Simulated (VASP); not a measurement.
# How long does r²SCAN take for Au?

The system is a crystal of composition Au. A relaxation of cell and atoms at the r²SCAN level (3 atoms, 6×6×6 k mesh) finished in 8.3 min in VASP, with 1 MPI rank on a virtual AMD Turin.

Starting cell: 3 atoms, space group P6/mmm, edges of 4.920, 4.920 and 3.016 Å, angles of 90°, 90° and 120°, 21.08 Å³ per atom. Relaxations of cell and atoms, run with VASP 6.6.1. Settings: a 6×6×6 k mesh; no spin polarisation.

| Method | Basis | Relaxed volume (Å³/atom) | Gap (eV) | Wall time | Hardware |
| --- | --- | --- | --- | --- | --- |
| PBE | PAW (Au), 500 eV | 18.35 | none | 2.7 min | 1 MPI rank, Intel Xeon Platinum 8375C (Ice Lake) |
| PBEsol | PAW (Au), 600 eV | 17.38 | none | 3.9 min | 1 MPI rank, Intel Xeon Platinum 8259CL (Cascade Lake) |
| r²SCAN | PAW (Au), 600 eV | 17.98 | none | 8.3 min | 1 MPI rank, virtual AMD Turin |

No ratio to PBE is drawn for r²SCAN, since the runs differ in hardware and settings. The cell relaxes to 17.98 Å³ per atom with r²SCAN, against 17.38 with PBEsol. The time of r²SCAN includes a first step with PBE, which took 12 s. A busy host probably lengthened the run of r²SCAN.

Each step of the r²SCAN run was launched with `mpirun -np 1 vasp_std > vasp.out`.

Each time is the wall time of a single run on a shared host, where other jobs can slow it. Results belong to these settings; their convergence is not shown here.
